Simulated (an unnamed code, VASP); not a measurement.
How long does r²SCAN take for TlAs3Te?

The system is a crystal of composition TlAs3Te. A relaxation of cell and atoms at the r²SCAN+rVV10 level (10 atoms, 6×6×6 k mesh) needed 4.6 min in the unnamed code, on 4 threads of an AMD EPYC 7R43 (Zen 3).

Starting cell: 10 atoms, space group I4/mcm, edges of 7.565 Å, angles of 125.7°, 125.7° and 80.4°, 27.58 Å³ per atom. Relaxation of cell and atoms, run with the unnamed code. Settings: plane waves to 500 eV with PAW; a 6×6×6 k mesh; no spin polarisation. r²SCAN+rVV10 took 4.6 min on 4 threads of an AMD EPYC 7R43 (Zen 3). Result: relaxed volume 28.31 Å³/atom, no gap.

The cell is the same as at the start above. Single point with forces and stress, run with VASP 6.6.1. Settings: plane waves to 500 eV with PAW (As, Te, Tl_d); a 4×4×4 k mesh; no spin polarisation; PBEsol. Result: no gap, pressure 0.2 GPa, largest force 0.055 eV/Å.

The r²SCAN+rVV10 run was launched with:
    dft run input.yaml --threads 4 --pin off --max-ram 4608MiB --backend cpu --events-out ev --progress --plain --runs-dir out

Times are wall-clock times, each measured once on a shared host, where other jobs can slow it. The unnamed code was a development build of December 2026, and later builds may differ in speed. The results hold for the settings shown, and need not be converged.
